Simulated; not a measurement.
# How long does r²SCAN take for CBrFSi?

CBrFSi (SMILES FC(=[Si])Br) has 4 atoms, and is taken here as neutral and with spin multiplicity 3, which need not be its ground state. A run at the r²SCAN-D4/def2-SVP level (78 basis functions) took 2.1 s, on 1 thread of an Intel Xeon 6975P-C (Granite Rapids).

Neighbour distances: C–Br 1.94 Å, Si–C 1.90 Å, C–F 1.35 Å. Single points, computed with an electronic-structure code. Settings: unrestricted. Hardware for each run: 1 thread of an Intel Xeon 6975P-C (Granite Rapids).
- r²SCAN-D4 (def2-SVP, 78 functions; no search from other starts): 2.1 s; energy −3000.85077 hartree
- HF (STO-3G, 37 functions): 0.74 s; energy −2965.59524 hartree

No cost ratio is given, since the runs differ in settings.

The r²SCAN-D4/def2-SVP run was launched with `dft run input.yaml --threads 1 --pin off --max-ram 2610MiB --events-out events.jsonl --progress --plain --runs-dir runs`.

Times are wall-clock times, each measured once on a host shared with other jobs, which makes it rough. The times of the program are those of a development build of December 2026. Unless noted, its times include a search for a lower state from other starts. The results hold for the settings shown, and need not be converged.
